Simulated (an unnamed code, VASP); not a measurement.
# ScGaI6 at 2 levels of theory: results, times and hardware

The system is a crystal of composition ScGaI6. A relaxation of cell and atoms at the r²SCAN+rVV10 level (8 atoms, 4×4×4 k mesh) needed 2.4 h in VASP, with 1 MPI rank on an AMD EPYC (Zen 5).

Starting cell: 8 atoms, space group R-3, edges of 7.560 Å, angles of 55.4°, 34.10 Å³ per atom. Relaxation of cell and atoms, computed with VASP 6.6.1. Settings: plane waves to 550 eV with PAW (Ga_d, I, Sc_sv); a 4×4×4 k mesh; no spin polarisation. r²SCAN+rVV10 took 2.4 h with 1 MPI rank on an AMD EPYC (Zen 5). Result: relaxed volume 34.94 Å³/atom, gap 0.79 eV.

The time of r²SCAN+rVV10 includes a first relaxation with PBE, which took 29 min.

Starting cell: 8 atoms, space group P1, edges of 7.581, 7.667 and 7.540 Å, angles of 55.1°, 55.7° and 54.6°, 34.35 Å³ per atom. Relaxation of cell and atoms, computed with the unnamed code. Further output: fields on a grid. Settings: plane waves to 420 eV with PAW; a 4×4×4 k mesh; no spin polarisation. PBEsol result: relaxed volume 34.10 Å³/atom, gap 0.52 eV.

Each step of the r²SCAN+rVV10 run was launched with `mpirun -np 1 vasp_std > vasp.out`.

Each time is the wall time of a single run on a shared host, where other jobs can slow it. The unnamed code was a development build of December 2026. Gaps are read on the k mesh, which can miss the band edges. The results hold for the settings shown, and need not be converged.
